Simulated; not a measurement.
# TiN2H4Br2: results and run times by method

TiN2H4Br2 has 9 atoms, and is taken here as neutral and with spin multiplicity 1. A run at the r²SCAN-D4/def2-SVP level (143 basis functions) needed 2.0 s, on 2 threads of an Intel Xeon Gold 6455B (Sapphire Rapids). Every run below took under ten seconds.

Neighbour distances include: Ti–Br 2.53 to 2.62 Å, Ti–N 1.87 Å, N–N 1.25 Å, Ti–H 1.64 Å. Single points, run with an electronic-structure code. Hardware for each run: 2 threads of an Intel Xeon Gold 6455B (Sapphire Rapids).

| Method | Basis | Energy (hartree) | HOMO–LUMO gap (eV) | Wall time | Notes |
| --- | --- | --- | --- | --- | --- |
| r²SCAN-D4 | def2-SVP (143 functions) | −6108.78318 | 1.96 | 2.0 s | no search from other starts |
| HF | STO-3G (68 functions) | −6039.01876 | – | 0.52 s |  |

No ratio is drawn from the two times, since the runs differ in settings.

The r²SCAN-D4/def2-SVP run was launched with `dft run input.yaml --threads 2 --pin off --max-ram 6090MiB --events-out events.jsonl --progress --plain --runs-dir runs`.

Times are wall-clock times, each measured once on a shared host, where other jobs can slow it. The program was a development build of December 2026, and later builds may differ in speed. Unless noted, its times include a search for a lower state from other starts. The results hold for the settings shown, and need not be converged.
